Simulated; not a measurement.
The cost of calculations on SiNH7OCl2

SiNH7OCl2 has 12 atoms, and is taken here as neutral and with spin multiplicity 1. A run at the CCSD(T)/def2-TZVPP level (286 basis functions) took 3.1 min, on 8 threads of an Arm Neoverse V1. Every run below took under five minutes.

Neighbour distances include: Si–Cl 2.06 Å, Si–N 1.74 Å, Cl–H 1.34 Å, Si–H 1.48 Å. No bond of normal length joins SiNH4Cl, HCl and H2O, which come within 1.62 Å. The geometry need not be a minimum. Single points, run with an electronic-structure code. Each one ran with 8 threads of an Arm Neoverse V1.

Method     Basis                       Energy (hartree)  Correlation energy (hartree)  HOMO–LUMO gap (eV)  Wall time  Notes
BLYP-D4    def2-TZVPP (286 functions)  −1344.24680       –                             –                   1.7 s
PBE-D4     def2-TZVPP (286 functions)  −1343.60624       –                             –                   1.6 s
B97M-V     def2-TZVPP (286 functions)  −1343.93173       –                             –                   6.5 s
r²SCAN-D4  def2-TZVPP (286 functions)  −1344.12586       –                             –                   3.2 s
HF         STO-3G (44 functions)       −1326.44788       –                             –                   0.15 s
B3LYP-D4   def2-TZVPP (286 functions)  −1344.35370       –                             –                   2.2 s
PBE0-D4    def2-TZVPP (286 functions)  −1343.71421       –                             8.62                2.6 s
ωB97M-V    def2-TZVPP (286 functions)  −1344.15363       –                             –                   6.5 s
PBE-QIDH   def2-TZVPP (286 functions)  −1343.44282       –                             –                   4.4 s      17 frozen orbitals
MP2        def2-QZVPP (534 functions)  −1342.65294       −1.10218                      –                   17 s       17 frozen orbitals
RPA@PBE    def2-TZVPP (286 functions)  −1343.10989       −1.66410                      –                   4.1 s      17 frozen orbitals
CCSD(T)    def2-TZVPP (286 functions)  −1342.62409       −1.11451                      –                   3.1 min    17 frozen orbitals

At the same numerical settings on the same kind of machine, PBE-QIDH/def2-TZVPP took about 2.8 times as long as PBE-D4/def2-TZVPP, RPA@PBE/def2-TZVPP about 2.6 times and CCSD(T)/def2-TZVPP about 120 times. No ratio to PBE-D4/def2-TZVPP is drawn for MP2/def2-QZVPP, since the runs differ in settings.

The CCSD(T)/def2-TZVPP run was launched with:
    dft run in.yaml --threads 8 --pin off --events-out ev --progress --plain --max-ram 19148MiB

Each time is the wall time of a single run on a shared host, where other jobs can slow it. The times of the program are those of a development build of December 2026. Unless noted, its times include a search for a lower state from other starts. Results belong to these settings; their convergence is not shown here.
